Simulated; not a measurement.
LiHf2Re: results and run times by method

The system is a crystal of composition LiHf2Re. A relaxation of cell and atoms at the r²SCAN level (4 atoms, 12×12×12 k mesh) needed 2.0 min, on 1 thread of an Arm Neoverse V1. Every run below took under five minutes.

Starting cell: 4 atoms, space group Fm-3m, edges of 4.623 Å, angles of 60°, 17.47 Å³ per atom. Relaxations of cell and atoms, run with an electronic-structure code. Settings: a 12×12×12 k mesh; no spin polarisation.

Method  Basis        Relaxed volume (Å³/atom)  Gap (eV)  Wall time  Hardware
PBE     PAW, 420 eV  17.74                     none      59 s       1 thread, Arm Neoverse V2
r²SCAN  PAW, 500 eV  17.51                     none      2.0 min    1 thread, Arm Neoverse V1

No ratio is drawn from the two times, since the runs differ in hardware and settings.

The r²SCAN run was launched with:
    dft run input.yaml --threads 1 --pin off --max-ram 2560MiB --backend cpu --events-out ev --progress --plain --runs-dir out

Each time is the wall time of a single run on a host shared with other jobs, which makes it rough. The times of the program are those of a development build of December 2026. Results belong to these settings; their convergence is not shown here.
